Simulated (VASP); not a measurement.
How long does r²SCAN take for Al3Si2F?

The system is a periodic cell of composition Al3Si2F. A run at the r²SCAN level (6 atoms, 8×8×6 k mesh) finished in 70 s in VASP, with 4 MPI ranks on an Intel Xeon 6975P-C (Granite Rapids).

Starting cell: 12 atoms, space group P1, edges of 6.730, 6.537 and 13.416 Å, angles of 142.2°, 144° and 52.5°, 17.63 Å³ per atom. Relaxation of cell and atoms, computed with VASP 6.6.1. Settings: plane waves to 520 eV with PAW (Al, F, Si); a 6×6×6 k mesh; no spin polarisation; symmetry off. PBE took 39 min with 8 MPI ranks on an Intel Xeon Platinum 8488C (Sapphire Rapids). Result: relaxed volume 18.48 Å³/atom, no gap.

Another cell: 6 atoms, space group P4mm, edges of 4.394, 4.394 and 5.359 Å, angles of 90°, 17.24 Å³ per atom. Single point with forces and stress, run with VASP 6.6.1. Settings: plane waves to 520 eV with PAW (Al, F, Si); an 8×8×6 k mesh; no spin polarisation. r²SCAN took 70 s with 4 MPI ranks on an Intel Xeon 6975P-C (Granite Rapids). Result: no gap, pressure −1.9 GPa, largest force 0.070 eV/Å.

The r²SCAN run was launched with:
    mpirun -np 4 vasp_std > vasp.out

Each time is the wall time of a single run on a shared host, where other jobs can slow it. Results belong to these settings; their convergence is not shown here.
